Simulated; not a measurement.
How long does CCSD(T) take for CH4NS?

CH4NS (SMILES CN[S-]) has 7 atoms, and is taken here with a charge of −1 and with spin multiplicity 1. A run at the CCSD(T)/def2-SVPD level (99 basis functions) needed 8.7 s, on 1 thread of an Arm Neoverse V1. Every run below took under ten seconds.

Neighbour distances: N–S 1.79 Å, C–N 1.44 Å, N–H 1.02 Å, C–H 1.10 to 1.11 Å. Single points, run with an electronic-structure code. Hardware for each run: 1 thread of an Arm Neoverse V1.

Method   Basis                        Energy (hartree)  Correlation energy (hartree)  HOMO–LUMO gap (eV)  Wall time  Notes
PBE0     def2-TZVPD (156 functions)   −493.25191        –                             3.46                5.4 s      also forces
MP2      def2-TZVPPD (193 functions)  −492.78246        −0.58369                      –                   5.1 s      7 frozen orbitals
CCSD(T)  def2-SVPD (99 functions)     −492.50386        −0.53971                      –                   8.7 s      7 frozen orbitals

No ratio to PBE0/def2-TZVPD is drawn for MP2/def2-TZVPPD or CCSD(T)/def2-SVPD, since the runs differ in settings. The highest filled level lies above zero in at least one run, where the extra charge is then held only by the finite basis.

Another geometry was used too. Neighbour distances: N–S 1.78 Å, C–N 1.44 Å, N–H 1.02 Å, C–H 1.09 to 1.11 Å. Single point, computed with an electronic-structure code. Settings: def2-SVPD (99 functions); no search from other starts. r²SCAN-D4 took 2.6 s on 1 thread of an Arm Neoverse V1. Result: energy −493.18593 hartree.

The CCSD(T)/def2-SVPD run was launched with:
    dft run input.yaml --threads 1 --pin off --max-ram 2610MiB --events-out events.jsonl --progress --plain --runs-dir runs

Each time is the wall time of a single run on a shared host, where other jobs can slow it. The program was a development build of December 2026, and later builds may differ in speed. Unless noted, its times include a search for a lower state from other starts. The results hold for the settings shown, and need not be converged.
